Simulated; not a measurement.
LiNHSF at 2 levels of theory: results, times and hardware

LiNHSF has 5 atoms, and is taken here as neutral and with spin multiplicity 1. A run at the CCSD(T)/def2-TZVPP level (137 basis functions) needed 14 s, on 2 threads of an Intel Xeon at 2.7 GHz. Every run below took under a minute.

Neighbour distances include: S–F 1.92 Å, N–S 1.59 Å, Li–S 2.30 Å, Li–F 1.80 Å. Single points, computed with an electronic-structure code. Hardware for each run: 2 threads of an Intel Xeon at 2.7 GHz.

Method   Basis                       Energy (hartree)  Correlation energy (hartree)  HOMO–LUMO gap (eV)  Dipole (D)  Wall time  Notes
PBE0     def2-TZVPD (149 functions)  −560.69218        –                             4.32                3.71        3.6 s      also forces
CCSD(T)  def2-TZVPP (137 functions)  −560.26166        −0.73954                      –                   –           14 s       7 frozen orbitals

No ratio is drawn from the two times, since the runs differ in settings.

The CCSD(T)/def2-TZVPP run was launched with:
    dft run input.yaml --threads 2 --pin off --max-ram 4350MiB --events-out events.jsonl --progress --plain --runs-dir runs

Times are wall-clock times, each measured once on a host shared with other jobs, which makes it rough. The program was a development build of December 2026, and later builds may differ in speed. Unless noted, its times include a search for a lower state from other starts. Results belong to these settings; their convergence is not shown here.
